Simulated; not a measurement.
# What PBE and CCSD(T) cost for CuO2

CuO2 has 3 atoms, and is taken here with a charge of −1 and with spin multiplicity 5, which need not be its ground state. A run at the CCSD(T)/def2-TZVPPD level (147 basis functions) needed 24 s, on 4 threads of an Arm Neoverse V1, building on an earlier run. Every run below took under five minutes.

Neighbour distances: Cu–O 1.80 Å. Single points, computed with an electronic-structure code. Settings: unrestricted; started from an earlier run. Each one ran with 4 threads of an Arm Neoverse V1.

| Method | Basis | Energy (hartree) | Correlation energy (hartree) | Wall time | Notes |
| --- | --- | --- | --- | --- | --- |
| PBE-D4 | def2-TZVPD (128 functions) | −1790.51878 | – | 3.5 s | no search from other starts |
| revPBE-D4 | def2-TZVPD (128 functions) | −1790.77289 | – | 3.6 s | no search from other starts |
| B97M-V | def2-TZVPD (128 functions) | −1790.51166 | – | 62 s | no search from other starts |
| r²SCAN-D4 | def2-TZVPD (128 functions) | −1790.82648 | – | 38 s | no search from other starts |
| PBE0-D4 | def2-TZVPD (128 functions) | −1790.48409 | – | 17 s |  |
| r²SCAN0-D4 | def2-TZVPD (128 functions) | −1790.73689 | – | 11 s | no search from other starts |
| r²SCANh-D4 | def2-TZVPD (128 functions) | −1790.78745 | – | 9.5 s | no search from other starts |
| PBE-QIDH | def2-TZVPD (128 functions) | −1790.15511 | – | 6.0 s | 11 frozen orbitals; no search from other starts |
| MP2 | def2-TZVPD (128 functions) | −1789.38972 | −0.72782 | 11 s | 11 frozen orbitals; no search from other starts |
| RPA@PBE | def2-TZVPD (128 functions) | −1789.74787 | −1.39132 | 3.3 s | 11 frozen orbitals; no search from other starts |
| CCSD(T) | def2-TZVPPD (147 functions) | −1789.50008 | −0.83410 | 24 s | 11 frozen orbitals; no search from other starts |

No ratio to PBE-D4/def2-TZVPD is drawn for the higher levels, because of different settings or a start from an earlier run. The highest filled level lies above zero in at least one run, where the extra charge is then held only by the finite basis. The T1 diagnostic reaches 0.048, so coupled cluster is less dependable here than usual.

The CCSD(T)/def2-TZVPPD run was launched with `dft run in.yaml --threads 4 --pin off --events-out ev --progress --plain --max-ram 3916MiB`.

Times are wall-clock times, each measured once on a shared host, where other jobs can slow it. The program was a development build of December 2026, and later builds may differ in speed. Unless noted, its times include a search for a lower state from other starts. The results hold for the settings shown, and need not be converged.
